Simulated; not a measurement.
# Timings for In2O4: PBE, RPA@PBE and more

In2O4 has 6 atoms, and is taken here with a charge of −1 and with spin multiplicity 2. A run at the RPA@PBE/def2-TZVPD level (272 basis functions) needed 17 s, on 4 threads of an Arm Neoverse V2, building on an earlier run. Every run below took under a minute.

Neighbour distances: In–O 2.42 Å, O–O 1.44 Å. Single points, computed with an electronic-structure code. Settings: def2-TZVPD (272 functions); unrestricted; no search from other starts; core potential; started from an earlier run. Hardware for each run: 4 threads of an Arm Neoverse V2.

| Method | Energy (hartree) | Correlation energy (hartree) | Wall time | Notes |
| --- | --- | --- | --- | --- |
| LDA | −678.55409 | – | 3.6 s |  |
| PBE-D4 | −681.00561 | – | 7.0 s | also forces |
| r²SCAN-D4 | −681.27675 | – | 18 s |  |
| HF | −677.86576 | – | 27 s |  |
| PBE0-D4 | −680.93743 | – | 15 s |  |
| B2PLYP | −680.65825 | – | 36 s | 12 frozen orbitals |
| MP2 | −679.39084 | −1.52506 | 20 s | 12 frozen orbitals |
| RPA@PBE | −680.00968 | −2.28201 | 17 s | 12 frozen orbitals |

No ratio to PBE-D4 is drawn for the higher levels, since the runs differ in settings.

The RPA@PBE run was launched with `dft run in.yaml --threads 4 --pin off --events-out ev --progress --plain --max-ram 4787MiB`.

Each time is the wall time of a single run on a host shared with other jobs, which makes it rough. The times of the program are those of a development build of December 2026. The results hold for the settings shown, and need not be converged.
